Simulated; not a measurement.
WCu31O16: results and run times by method

The system is a supercell of composition WCu31O16 with a charge of +1 per cell. A run at the HSE06 level (48 atoms, 1×1×1 shifted k mesh) finished in 34 s, on one NVIDIA GB200 GPU and 8 threads of an Arm Neoverse V2. Every run below took under a minute.

Cell: 48 atoms, edges of 8.445 Å, angles of 90°, 12.55 Å³ per atom. Single point with forces, populations and analysis of states, run with an electronic-structure code. Settings: plane waves to 420 eV with PAW; a 1×1×1 shifted k mesh; spin-polarised; symmetry off. HSE06 took 34 s on one NVIDIA GB200 GPU and 8 threads of an Arm Neoverse V2. Result: gap 1.08 eV, largest force 0.834 eV/Å, net moment 2.00 μB.

At one k point in this cell, the results of HSE06 may be off. The forces show that the atoms are well away from equilibrium.

Starting cell: 48 atoms, edges of 8.445 Å, angles of 90°, 12.55 Å³ per atom. Its atoms' positions may differ from those above. Relaxation of the atoms, computed with an electronic-structure code. Further output: populations. Settings: plane waves to 420 eV with PAW; a 1×1×1 shifted k mesh; no spin polarisation; symmetry off. PBEsol took 16 s on one NVIDIA GB200 GPU and 8 threads of an Arm Neoverse V2. Result: gap 0.02 eV.

The HSE06 run was launched with:
    dft run in.yaml --threads 8 --pin off --max-ram 118750MiB --runs-dir r --events-out ev --progress --plain --backend cuda --devices 0, --max-vram 170GiB

Times are wall-clock times, each measured once on a host shared with other jobs, which makes it rough. Other jobs may have used the GPU too. The times of the program are those of a development build of December 2026. With spin, its times can include a search for a lower state. Gaps lie between the cell's highest filled and lowest empty level on the k mesh. The 1×1×1 mesh is coarse, and a denser one would cost more. The results hold for the settings shown, and need not be converged.
